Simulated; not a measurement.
# How long does CCSD(T) take for C5H3BrN2?

C5H3BrN2 (SMILES C#Cc1c[nH]nc1Br) has 11 atoms, and is taken here as neutral and with spin multiplicity 1. A run at the CCSD(T)/def2-SVP level (145 basis functions) finished in 1.8 min, on 2 threads of an Intel Xeon at 2.5 GHz (Skylake/Cascade Lake).

Neighbour distances include: C–Br 1.88 Å, N–N 1.34 Å, C–N 1.32 to 1.35 Å, C–C 1.21 to 1.43 Å. Single points, run with an electronic-structure code. Each one ran with 2 threads of an Intel Xeon at 2.5 GHz (Skylake/Cascade Lake).

| Method | Basis | Energy (hartree) | Correlation energy (hartree) | Wall time | Notes |
| --- | --- | --- | --- | --- | --- |
| MP2 | def2-TZVPP (307 functions) | −2873.85353 | −1.44592 | 54 s | 16 frozen orbitals |
| CCSD(T) | def2-SVP (145 functions) | −2873.01873 | −1.26565 | 1.8 min | 16 frozen orbitals |

No cost ratio is given, since the runs differ in settings.

Another geometry was used too. Neighbour distances include: C–Br 1.87 Å, N–N 1.33 Å, C–N 1.32 to 1.35 Å, C–C 1.20 to 1.42 Å. Single point, computed with an electronic-structure code. Settings: def2-SVP (145 functions); no search from other starts. r²SCAN-D4 took 6.0 s on 2 threads of an Intel Xeon at 2.5 GHz (Skylake/Cascade Lake). Result: energy −2875.19176 hartree, HOMO–LUMO gap 4.90 eV.

The CCSD(T)/def2-SVP run was launched with `dft run input.yaml --threads 2 --pin off --max-ram 5220MiB --events-out events.jsonl --progress --plain --runs-dir runs`.

Each time is the wall time of a single run on a host shared with other jobs, which makes it rough. The times of the program are those of a development build of December 2026. Unless noted, its times include a search for a lower state from other starts. Results belong to these settings; their convergence is not shown here.
